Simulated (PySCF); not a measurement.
# BPNH4F at 3 levels of theory: results, times and hardware

BPNH4F (SMILES NB(F)P) has 8 atoms, and is taken here as neutral and with spin multiplicity 1. An NMR calculation at the PBE0/pcSseg-1 level (95 basis functions) finished in 5.3 s in PySCF, on 1 thread of an AMD EPYC 7B13 (Zen 3). Every run below took under ten seconds.

Neighbour distances include: B–P 1.92 Å, B–F 1.34 Å, B–N 1.38 Å, P–H 1.38 Å. NMR calculations, run with PySCF 2.14.0 (with in-house routines). Settings: density fitting.

| Method | Basis | Mean H shielding (ppm) | HOMO–LUMO gap (eV) | Wall time | Hardware | Notes |
| --- | --- | --- | --- | --- | --- | --- |
| OLYP | 6-311G** (104 functions) | 29.87 | 5.83 | 6.3 s | 1 thread, AMD EPYC 7B13 (Zen 3) |  |
| CAM-B3LYP | pcSseg-1 (95 functions) | 29.52 | 10.29 | 5.7 s | 1 thread, Arm Neoverse V2 | also field gradients |
| PBE0 | pcSseg-1 (95 functions) | 29.38 | 7.96 | 5.3 s | 1 thread, AMD EPYC 7B13 (Zen 3) | also field gradients |

No ratio to OLYP/6-311G** is drawn for CAM-B3LYP/pcSseg-1 or PBE0/pcSseg-1, since the runs differ in hardware or settings.

Each time is the wall time of a single run on a shared host, where other jobs can slow it. Results belong to these settings; their convergence is not shown here.
